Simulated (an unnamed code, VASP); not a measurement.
# CrF2 at 2 levels of theory: results, times and hardware

The system is a crystal of composition CrF2. A relaxation of cell and atoms at the r²SCAN+U level (6 atoms, 4×4×6 k mesh) finished in 2.8 min in the unnamed code, on 1 thread of an Intel Xeon 6975P-C (Granite Rapids).

Starting cell: 6 atoms, space group P4_2/mnm, edges of 4.980, 4.980 and 3.274 Å, angles of 90°, 13.53 Å³ per atom. Relaxation of cell and atoms, run with the unnamed code. Settings: plane waves to 500 eV with PAW; a 4×4×6 k mesh; spin-polarised. r²SCAN+U (U = 3.99 eV on Cr) took 2.8 min on 1 thread of an Intel Xeon 6975P-C (Granite Rapids). Result: relaxed volume 13.96 Å³/atom, net moment 8.00 μB.

Starting cell: 6 atoms, space group P4_2/mnm, edges of 4.943, 4.943 and 3.249 Å, angles of 90°, 13.23 Å³ per atom. Relaxation of cell and atoms, computed with VASP 6.6.1. Further output: populations. Settings: plane waves to 600 eV with PAW (Cr_pv, F); a 5×5×7 k mesh; spin-polarised; LDA+U (U = 3.34 eV on Cr), with 1 MPI rank on an AMD EPYC 7R13 (Zen 3). Result: relaxed volume 12.17 Å³/atom, no gap, net moment 8.00 μB.

The r²SCAN+U run was launched with `dft run input.yaml --threads 1 --pin off --max-ram 2560MiB --backend cpu --events-out ev --progress --plain --runs-dir out`.

Each time is the wall time of a single run on a host shared with other jobs, which makes it rough. The times of the unnamed code are those of a development build of December 2026. With spin, its times can include a search for a lower state. The results hold for the settings shown, and need not be converged.
